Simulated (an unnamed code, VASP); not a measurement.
# NaBiCl4 at 2 levels of theory: results, times and hardware

The system is a crystal of composition NaBiCl4. A relaxation of cell and atoms at the r²SCAN+rVV10 level (6 atoms, 6×6×6 k mesh) finished in 2.4 h in VASP, with 1 MPI rank on an AMD EPYC (Zen 5).

Starting cell: 6 atoms, space group I4, edges of 5.798 Å, angles of 111.9°, 111.9° and 104.7°, 24.88 Å³ per atom. Relaxation of cell and atoms, computed with VASP 6.6.1. Settings: plane waves to 550 eV with PAW (Bi_d, Cl, Na_pv); a 6×6×6 k mesh; no spin polarisation. r²SCAN+rVV10 took 2.4 h with 1 MPI rank on an AMD EPYC (Zen 5). Result: relaxed volume 24.64 Å³/atom, gap 2.50 eV.

The time of r²SCAN+rVV10 includes a first relaxation with PBE, which took 32 min.

Starting cell: 6 atoms, space group I4, edges of 6.318 Å, angles of 98.9°, 98.9° and 133.7°, 27.93 Å³ per atom. Relaxation of cell and atoms, run with the unnamed code. Settings: plane waves to 420 eV with PAW; a 6×6×6 k mesh; no spin polarisation; PBEsol. Result: relaxed volume 24.88 Å³/atom, gap 2.08 eV.

Each step of the r²SCAN+rVV10 run was launched with `mpirun -np 1 vasp_std > vasp.out`.

Times are wall-clock times, each measured once on a shared host, where other jobs can slow it. Gaps are read on the k mesh, which can miss the band edges. The results hold for the settings shown, and need not be converged.
